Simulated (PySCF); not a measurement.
# How long does G₀W₀@PBE0 take for B2PH3ClF?

The system is B2PH3ClF in a periodic box. A run at the G₀W₀@PBE0 level (8 atoms, 1×1×1 k mesh) took 30 s in PySCF, on 2 threads of an Intel Xeon Platinum 8488C (Sapphire Rapids), building on an earlier run. Every run below took under a minute.

Cell: 8 atoms, edges of 12.000, 13.000 and 14.000 Å, angles of 90°. Single points, computed with PySCF 2.14.0. Settings: Gaussian basis 6-31g* (all-electron); a 1×1×1 k mesh; no spin polarisation; integrals read from an earlier run. Each run used 2 threads of an Intel Xeon Platinum 8488C (Sapphire Rapids).

| Method | Gap (eV) | Correlation energy (eV/atom) | Wall time | Notes |
| --- | --- | --- | --- | --- |
| RPA@PBE | – | −3.081 | 38 s | 13 frozen bands; time includes a second solve with a finite-size correction |
| G₀W₀@PBE0 | 9.56 | – | 30 s | 13 frozen bands |

No cost ratio is given, because of a start from an earlier run. The 9.56 eV of G₀W₀@PBE0 is a quasiparticle gap; its starting point has 6.02 eV.

The G₀W₀@PBE0 run was launched with `OMP_NUM_THREADS=2 python -u run.py > log`.

Times are wall-clock times, each measured once on a shared host, where other jobs can slow it. Gaps lie between the cell's highest filled and lowest empty level on the k mesh. The results hold for the settings shown, and need not be converged.
